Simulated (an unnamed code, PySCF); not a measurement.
What r²SCAN and CCSD(T) cost for C4H5O

C4H5O (SMILES C=CC=C[O-]) has 10 atoms, and is taken here with a charge of −1 and with spin multiplicity 1. A run at the CCSD(T)/def2-SVPD level (143 basis functions) took 16 s in the unnamed code, on 4 threads of an Arm Neoverse V2.

Neighbour distances: C–O 1.27 Å, C–C 1.38 to 1.43 Å, C–H 1.10 to 1.14 Å. Single points, computed with the unnamed code. Each one ran with 4 threads of an Arm Neoverse V2.

Method   Basis                        Energy (hartree)  Correlation energy (hartree)  Wall time  Notes
MP2      def2-TZVPPD (273 functions)  −230.20149        −0.90491                      4.8 s      5 frozen orbitals
CCSD(T)  def2-SVPD (143 functions)    −229.87825        −0.83312                      16 s       5 frozen orbitals

No ratio is drawn from the two times, since the runs differ in settings.

Another geometry was used too. Neighbour distances: C–O 1.25 Å, C–C 1.35 to 1.41 Å, C–H 1.08 to 1.13 Å. NMR calculation, run with PySCF 2.14.0 (with in-house routines). Settings: def2-TZVPP (225 functions); density fitting; PBE0. Result: mean C shielding 68.3 ppm, mean H shielding 26.24 ppm, HOMO–LUMO gap 4.93 eV.

Neighbour distances: C–O 1.25 Å, C–C 1.35 to 1.41 Å, C–H 1.08 to 1.13 Å. Single point, run with the unnamed code. Settings: def2-SVPD (143 functions); no search from other starts. r²SCAN-D4 took 1.1 s on 4 threads of an Arm Neoverse V2. Result: energy −230.36459 hartree.

The CCSD(T)/def2-SVPD run was launched with:
    dft run input.yaml --threads 4 --pin off --max-ram 7830MiB --events-out events.jsonl --progress --plain --runs-dir runs

Times are wall-clock times, each measured once on a host shared with other jobs, which makes it rough. The unnamed code was a development build of December 2026, and later builds may differ in speed. Unless noted, its times include a search for a lower state from other starts. The results hold for the settings shown, and need not be converged.
